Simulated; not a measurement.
# CH3BTe: results and run times by method

CH3BTe has 6 atoms, and is taken here as neutral and with spin multiplicity 1. A run at the CCSD(T)/def2-TZVPP level (154 basis functions) needed 16 s, on 2 threads of an Arm Neoverse V2. Every run below took under a minute.

Neighbour distances include: C–Te 1.97 Å, B–Te 2.61 Å, B–C 1.51 Å, C–H 1.08 Å. Single points, computed with an electronic-structure code. Settings: def2-TZVPP (154 functions); core potential. Each run used 2 threads of an Arm Neoverse V2.

| Method | Energy (hartree) | Correlation energy (hartree) | HOMO–LUMO gap (eV) | Wall time | Notes |
| --- | --- | --- | --- | --- | --- |
| PBE-D4 | −332.64637 | – | – | 1.4 s |  |
| r²SCAN-D4 | −332.80695 | – | – | 3.0 s |  |
| B3LYP-D4 | −332.84963 | – | – | 1.9 s |  |
| PBE0-D4 | −332.66874 | – | 3.47 | 1.8 s |  |
| ωB97M-V | −332.67358 | – | – | 6.5 s |  |
| CCSD(T) | −332.00747 | −0.75661 | – | 16 s | 6 frozen orbitals |

With matching settings and hardware, r²SCAN-D4 took about 2.0 times as long as PBE-D4, ωB97M-V about 4.5 times and CCSD(T) about 11 times.

The CCSD(T) run was launched with `dft run in.yaml --threads 2 --pin off --events-out ev --progress --plain --max-ram 4352MiB`.

Times are wall-clock times, each measured once on a host shared with other jobs, which makes it rough. The times of the program are those of a development build of December 2026. Unless noted, its times include a search for a lower state from other starts. The results hold for the settings shown, and need not be converged.
